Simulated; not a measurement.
# The cost of calculations on C3H9NSn

C3H9NSn (SMILES C[CH](C)[Sn][NH2]) has 14 atoms, and is taken here as neutral and with spin multiplicity 1. A run at the CCSD(T)/def2-TZVPP level (300 basis functions) needed 24 min, on 4 threads of an Arm Neoverse V2.

Neighbour distances include: Sn–N 2.01 Å, Sn–C 2.22 Å, C–C 1.52 Å, N–H 1.01 Å. Single points, computed with an electronic-structure code. Settings: core potential. Each one ran with 4 threads of an Arm Neoverse V2.

| Method | Basis | Energy (hartree) | Correlation energy (hartree) | HOMO–LUMO gap (eV) | Dipole (D) | Wall time | Notes |
| --- | --- | --- | --- | --- | --- | --- | --- |
| LDA | def2-TZVPP (300 functions) | −386.93920 | – | 2.31 | – | 2.1 s |  |
| revPBE-D4 | def2-TZVPP (300 functions) | −388.89449 | – | 2.46 | – | 3.6 s |  |
| B97M-V | def2-TZVPP (300 functions) | −388.85784 | – | 2.60 | – | 16 s |  |
| r²SCAN-D4 | def2-TZVPP (300 functions) | −388.84187 | – | 2.69 | 0.64 | 8.0 s | also forces |
| HSE06-D4 | def2-TZVPP (300 functions) | −388.65464 | – | 3.34 | – | 5.5 s |  |
| PBE0-D4 | def2-TZVPP (300 functions) | −388.66744 | – | 4.09 | – | 5.5 s |  |
| ωB97X-V | def2-TZVPP (300 functions) | −388.79376 | – | 8.06 | – | 13 s |  |
| PBE-QIDH | def2-TZVPP (300 functions) | −388.43702 | – | – | – | 13 s | 8 frozen orbitals |
| MP2 | def2-QZVPP (580 functions) | −388.05024 | −1.32981 | – | – | 48 s | 8 frozen orbitals |
| RPA@PBE | def2-TZVPP (300 functions) | −388.33798 | −1.68694 | – | – | 13 s | 8 frozen orbitals |
| CCSD(T) | def2-TZVPP (300 functions) | −387.85400 | −1.14378 | – | – | 24 min | 8 frozen orbitals |

At the same numerical settings on the same kind of machine, PBE-QIDH/def2-TZVPP took about 5.8 times as long as LDA/def2-TZVPP, RPA@PBE/def2-TZVPP about 6.1 times and CCSD(T)/def2-TZVPP about 670 times. No ratio to LDA/def2-TZVPP is drawn for r²SCAN-D4/def2-TZVPP or MP2/def2-QZVPP, since the runs differ in settings.

The CCSD(T)/def2-TZVPP run was launched with `dft run in.yaml --threads 4 --pin off --events-out ev --progress --plain --max-ram 11315MiB`.

Each time is the wall time of a single run on a host shared with other jobs, which makes it rough. The times of the program are those of a development build of December 2026. Unless noted, its times include a search for a lower state from other starts. Results belong to these settings; their convergence is not shown here.
